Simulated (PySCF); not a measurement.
# What ωB97X and B97-2 cost for CCl2

CCl2 has 3 atoms, and is taken here with a charge of +1 and with spin multiplicity 4, which need not be its ground state. A run at the B97-2/def2-TZVPD level (129 basis functions) took 3.9 s in PySCF, on 1 thread of an Arm Neoverse V1.

Neighbour distances: C–Cl 1.67 Å. Single points, run with PySCF 2.14.0 (with in-house routines). Settings: unrestricted; density fitting. Each run used 1 thread of an Arm Neoverse V1.

| Method | Basis | Energy (hartree) | Wall time |
| --- | --- | --- | --- |
| B97-2 | def2-TZVPD (129 functions) | −958.02597 | 3.9 s |
| ωB97X-D3(BJ) | ma-def2-TZVP (117 functions) | −957.97244 | 3.8 s |

No ratio is drawn from the two times, since the runs differ in settings.

Times are wall-clock times, each measured once on a host shared with other jobs, which makes it rough. The results hold for the settings shown, and need not be converged.
